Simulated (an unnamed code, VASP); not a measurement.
# What PBE and HSE06 cost for NbGa

The system is a crystal of composition NbGa. A run at the HSE06 level (2 atoms, 4×4×4 k mesh) took 22 min in VASP, with 1 MPI rank on an Intel Xeon Platinum 8488C (Sapphire Rapids).

Cell: 2 atoms, space group Pm-3m, edges of 3.208 Å, angles of 90°, 16.51 Å³ per atom. Single point with fields on a grid, computed with VASP 6.6.1. Settings: plane waves to 400 eV with PAW (Ga_d, Nb_sv); a 4×4×4 k mesh; no spin polarisation. HSE06 took 22 min with 1 MPI rank on an Intel Xeon Platinum 8488C (Sapphire Rapids). Result: no gap, pressure 0.0 GPa.

The time of HSE06 includes a first step with PBE, which took 3.8 s.

Starting cell: 2 atoms, space group Pm-3m, edges of 3.220 Å, angles of 90°, 16.69 Å³ per atom. Relaxation of cell and atoms, run with the unnamed code. Settings: plane waves to 420 eV with PAW; an 18×18×18 k mesh; no spin polarisation; PBE. Result: relaxed volume 16.67 Å³/atom, no gap.

Each step of the HSE06 run was launched with `mpirun -np 1 vasp_std > vasp.out`.

Each time is the wall time of a single run on a host shared with other jobs, which makes it rough. The unnamed code was a development build of December 2026. The 4×4×4 mesh is coarse, and a denser one would cost more. The results hold for the settings shown, and need not be converged.
